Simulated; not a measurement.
# What PBE and SC-NEVPT2 cost for CSe

CSe has 2 atoms, and is taken here with a charge of +1 and with spin multiplicity 4, which need not be its ground state. A run at the SC-NEVPT2(3,6)/def2-SVP level (46 basis functions) needed 3.7 s, on 1 thread of an Arm Neoverse N1. Every run below took under a minute.

Neighbour distances: C–Se 1.62 Å. Single points, computed with an electronic-structure code. Each run used 1 thread of an Arm Neoverse N1.

| Method | Basis | Energy (hartree) | Correlation energy (hartree) | Wall time | Notes |
| --- | --- | --- | --- | --- | --- |
| PBE | cc-pVTZ (73 functions) | −2438.68527 | – | 14 s | unrestricted |
| revPBE | cc-pVTZ (73 functions) | −2438.89341 | – | 14 s | unrestricted |
| r²SCAN | cc-pVTZ (73 functions) | −2439.06729 | – | 18 s | unrestricted; also forces |
| HF | cc-pVTZ (73 functions) | −2437.24791 | – | 4.0 s | unrestricted |
| B3LYP | cc-pVTZ (73 functions) | −2439.12652 | – | 12 s | unrestricted |
| CAM-B3LYP | cc-pVTZ (73 functions) | −2439.19179 | – | 8.5 s | unrestricted |
| PBE0 | cc-pVTZ (73 functions) | −2438.76438 | – | 10 s | unrestricted; also forces |
| B2PLYP | cc-pVTZ (73 functions) | −2438.64797 | – | 10 s | 15 frozen orbitals; unrestricted |
| MP2 | 6-31G (38 functions) | −2437.00907 | −0.20954 | 4.6 s | 10 frozen orbitals; unrestricted |
| RPA@PBE | cc-pVTZ (73 functions) | −2437.58620 | −0.37335 | 20 s | 15 frozen orbitals; unrestricted |
| SC-NEVPT2(3,6) | def2-SVP (46 functions) | −2436.99773 | – | 3.7 s | frozen core; restricted open-shell; no search from other starts; density fitting |

No ratio to PBE/cc-pVTZ is drawn for the higher levels, because of different settings or searches for a lower state. ⟨S²⟩ of the unrestricted determinant reaches 4.09, against 3.75 for a pure spin state.

The SC-NEVPT2(3,6)/def2-SVP run was launched with `dft run in.yaml --threads 1 --pin off --events-out ev --progress --plain --max-ram 2393MiB`.

Each time is the wall time of a single run on a host shared with other jobs, which makes it rough. The times of the program are those of a development build of December 2026. Unless noted, its times include a search for a lower state from other starts. The results hold for the settings shown, and need not be converged.
